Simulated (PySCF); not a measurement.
# The cost of calculations on CeH2O

CeH2O has 4 atoms, and is taken here with a charge of +2 and with spin multiplicity 1. A run at the TPSSh level (55 basis functions) finished in 2.7 s in PySCF, on 2 threads of an Intel Xeon Platinum 8259CL (Cascade Lake), building on an earlier run. Every run below took under ten seconds.

Neighbour distances: Ce–O 2.51 Å, O–H 0.98 Å. Single points with forces, computed with PySCF 2.14.0. Settings: Ce lcecp-0-SVP with ECP48, O def2-SVP, H def2-SVP (55 functions); density fitting; 2 f electrons in the core, outside the multiplicity; started from an earlier run. Hardware for each run: 2 threads of an Intel Xeon Platinum 8259CL (Cascade Lake).
- BLYP: 2.5 s; energy −102.43904 hartree, HOMO–LUMO gap 6.05 eV
- TPSSh: 2.7 s; energy −102.48799 hartree, HOMO–LUMO gap 7.57 eV

No ratio is drawn from the two times, because of a start from an earlier run.

The TPSSh run was launched with `OMP_NUM_THREADS=2 python run.py`.

Times are wall-clock times, each measured once on a shared host, where other jobs can slow it. The results hold for the settings shown, and need not be converged.
